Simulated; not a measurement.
# How long does CCSD(T) take for B3Si4?

B3Si4 has 7 atoms, and is taken here with a charge of −1 and with spin multiplicity 1. A run at the CCSD(T)/def2-TZVPD level (283 basis functions) took 12 min, on 4 threads of an Arm Neoverse V2, building on an earlier run.

Neighbour distances: Si–Si 2.40 to 2.44 Å, B–Si 1.90 to 2.19 Å, B–B 1.60 Å. Single points, run with an electronic-structure code. Settings: def2-TZVPD (283 functions); no search from other starts; started from an earlier run. Each run used 4 threads of an Arm Neoverse V2.
- PBE-D4 (also forces): 5.5 s; energy −1231.79497 hartree, HOMO–LUMO gap 1.03 eV
- revPBE-D4: 4.6 s; energy −1232.26219 hartree, HOMO–LUMO gap 1.04 eV
- r²SCAN-D4: 9.5 s; energy −1232.31386 hartree, HOMO–LUMO gap 1.18 eV
- B3LYP-D4: 7.0 s; energy −1232.53749 hartree, HOMO–LUMO gap 2.01 eV
- PBE0-D4: 8.5 s; energy −1231.88016 hartree, HOMO–LUMO gap 2.27 eV
- CCSD(T) (23 frozen orbitals): 12 min; energy −1230.45506 hartree, correlation energy −0.86325 hartree

No ratio to PBE-D4 is drawn for the higher levels, since the runs differ in settings.

The CCSD(T) run was launched with `dft run in.yaml --threads 4 --pin off --events-out ev --progress --plain --max-ram 4787MiB`.

Each time is the wall time of a single run on a shared host, where other jobs can slow it. The times of the program are those of a development build of December 2026. Results belong to these settings; their convergence is not shown here.
